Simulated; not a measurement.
# The cost of calculations on Ba2NH

The system is a crystal of composition Ba2NH. A run at the r²SCAN level (16 atoms, 4×4×4 k mesh) finished in 82 s, on 1 thread of an Arm Neoverse N1. Every run below took under five minutes.

Cell: 16 atoms, space group Fd-3m, edges of 8.160 Å, angles of 60°, 24.01 Å³ per atom. Single points with forces and stress, run with an electronic-structure code. Settings: no spin polarisation. Each one ran with 1 thread of an Arm Neoverse N1.
- PBE (plane waves to 420 eV with PAW; 2×2×2 mesh): 10 s; gap 1.02 eV, pressure 0.1 GPa, largest force 0.002 eV/Å
- r²SCAN (plane waves to 500 eV with PAW; 4×4×4 mesh): 82 s; gap 1.27 eV, pressure −0.5 GPa, largest force 0.053 eV/Å

No ratio is drawn from the two times, since the runs differ in settings.

The r²SCAN run was launched with `dft run input.yaml --threads 1 --pin off --max-ram 2560MiB --backend cpu --events-out ev --progress --plain --runs-dir out`.

Times are wall-clock times, each measured once on a host shared with other jobs, which makes it rough. The program was a development build of December 2026, and later builds may differ in speed. Gaps are read on the k mesh, which can miss the band edges. The results hold for the settings shown, and need not be converged.
